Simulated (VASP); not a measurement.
# How long does r²SCAN take for Pb3Cl?

The system is a crystal of composition Pb3Cl. A run at the r²SCAN level (4 atoms, 7×7×7 k mesh) needed 2.9 min in VASP, with 1 MPI rank on an AMD EPYC (Zen 5). Every run below took under five minutes.

Starting cell: 4 atoms, space group Pm-3m, edges of 4.874 Å, angles of 90°, 28.94 Å³ per atom. Relaxation of cell and atoms, run with VASP 6.6.1. Settings: plane waves to 600 eV with PAW (Cl, Pb_d); a 10×10×10 k mesh; no spin polarisation. PBE took 2.8 min with 1 MPI rank on an Intel Xeon 6975P-C (Granite Rapids). Result: relaxed volume 30.31 Å³/atom, no gap.

Another cell: 4 atoms, space group Pm-3m, edges of 4.742 Å, angles of 90°, 26.66 Å³ per atom. Single point, computed with VASP 6.6.1. Settings: plane waves to 550 eV with PAW (Cl, Pb_d); a 7×7×7 k mesh; no spin polarisation. r²SCAN took 2.9 min with 1 MPI rank on an AMD EPYC (Zen 5). Result: no gap, pressure 5.2 GPa.

The time of r²SCAN includes a first step with PBE, which took 38 s.

Each step of the r²SCAN run was launched with `mpirun -np 1 vasp_std > vasp.out`.

Each time is the wall time of a single run on a shared host, where other jobs can slow it. Results belong to these settings; their convergence is not shown here.
